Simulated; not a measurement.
# What HF and r²SCAN cost for C2H3PSn

C2H3PSn (SMILES C#C.[PH][Sn]) has 7 atoms, and is taken here as neutral and with spin multiplicity 1. A run at the r²SCAN-D4/def2-SVP level (87 basis functions) finished in 2.2 s, on 1 thread of an Arm Neoverse V2. Every run below took under ten seconds.

Neighbour distances: Sn–P 2.35 Å, C–C 1.20 Å, P–H 1.39 Å, C–H 1.05 Å. No bond of normal length joins C2H2 and SnPH, which come within 2.93 Å. Single points, computed with an electronic-structure code. Each run used 1 thread of an Arm Neoverse V2.
- r²SCAN-D4 (def2-SVP, 87 functions; no search from other starts; core potential): 2.2 s; energy −633.40823 hartree
- HF (STO-3G, 49 functions): 0.56 s; energy −6376.55545 hartree

No cost ratio is given, since the runs differ in settings.

The r²SCAN-D4/def2-SVP run was launched with `dft run input.yaml --threads 1 --pin off --max-ram 2610MiB --events-out events.jsonl --progress --plain --runs-dir runs`.

Times are wall-clock times, each measured once on a host shared with other jobs, which makes it rough. The program was a development build of December 2026, and later builds may differ in speed. Unless noted, its times include a search for a lower state from other starts. The results hold for the settings shown, and need not be converged.
